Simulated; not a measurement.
# How long does B3LYP take for CH5BCl?

CH5BCl has 8 atoms, and is taken here as neutral and with spin multiplicity 2. A geometry optimisation at the B3LYP-D4/def2-SVP level (71 basis functions) needed 10 s, on 2 threads of an Arm Neoverse V1. Every run below took under a minute.

Neighbour distances at the start: B–Cl 1.74 Å, B–C 1.55 Å, C–H 1.10 Å, H–H 0.72 Å. No bond of normal length joins CH3BCl and H2, which come within 2.40 Å. Geometry optimisation, run with an electronic-structure code. Settings: def2-SVP (71 functions); unrestricted. B3LYP-D4 took 10 s on 2 threads of an Arm Neoverse V1. Result: energy −525.93613 hartree, dipole 1.35 D.

Neighbour distances at the start: B–Cl 1.74 Å, B–C 1.55 Å, C–H 1.09 Å, H–H 0.71 Å. No bond of normal length joins CH3BCl and H2, which come within 2.40 Å. Geometry optimisation, run with an electronic-structure code. Settings: 6-31G* (59 functions); unrestricted. BHLYP-D4 took 20 s on 1 thread of an Arm Neoverse V1. Result: energy −526.04287 hartree, dipole 1.54 D.

The B3LYP-D4/def2-SVP run was launched with `dft run input.yaml --threads 2 --pin off --max-ram 3072MiB --backend cpu --events-out ev --progress --plain --runs-dir out`.

Each time is the wall time of a single run on a shared host, where other jobs can slow it. The times of the program are those of a development build of December 2026. Unless noted, its times include a search for a lower state from other starts. Results belong to these settings; their convergence is not shown here.
